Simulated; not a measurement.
# What PBE and MP2 cost for C5O5Re

C5O5Re has 11 atoms, and is taken here with a charge of −1 and with spin multiplicity 3, which need not be its ground state. A run at the MP2/def2-SVPD level (250 basis functions) took 51 s, on 4 threads of an Intel Xeon Platinum 8375C (Ice Lake), building on an earlier run. Every run below took under a minute.

Neighbour distances: Re–C 1.90 to 2.02 Å, C–O 1.18 Å. Single points, computed with an electronic-structure code. Settings: unrestricted; no search from other starts; core potential; started from an earlier run. Each run used 4 threads of an Intel Xeon Platinum 8375C (Ice Lake).
- PBE-D4 (def2-TZVPD, 428 functions): 18 s; energy −644.84612 hartree
- revPBE-D4 (def2-TZVPD, 428 functions): 15 s; energy −645.35150 hartree
- r²SCAN-D4 (def2-TZVPD, 428 functions): 27 s; energy −645.13646 hartree
- PBE0-D4 (def2-TZVPD, 428 functions): 43 s; energy −644.72626 hartree
- r²SCAN0-D4 (def2-TZVPD, 428 functions): 52 s; energy −644.94251 hartree
- MP2 (def2-SVPD, 250 functions; 10 frozen orbitals): 51 s; energy −642.86460 hartree, correlation energy −2.05685 hartree

No ratio to PBE-D4/def2-TZVPD is drawn for the higher levels, because of different settings or a start from an earlier run. The highest filled level lies above zero in at least one run, where the extra charge is then held only by the finite basis. ⟨S²⟩ of the unrestricted determinant reaches 2.16, against 2.00 for a pure spin state.

The MP2/def2-SVPD run was launched with `dft run in.yaml --threads 4 --pin off --events-out ev --progress --plain --max-ram 8704MiB`.

Times are wall-clock times, each measured once on a host shared with other jobs, which makes it rough. The program was a development build of December 2026, and later builds may differ in speed. Results belong to these settings; their convergence is not shown here.
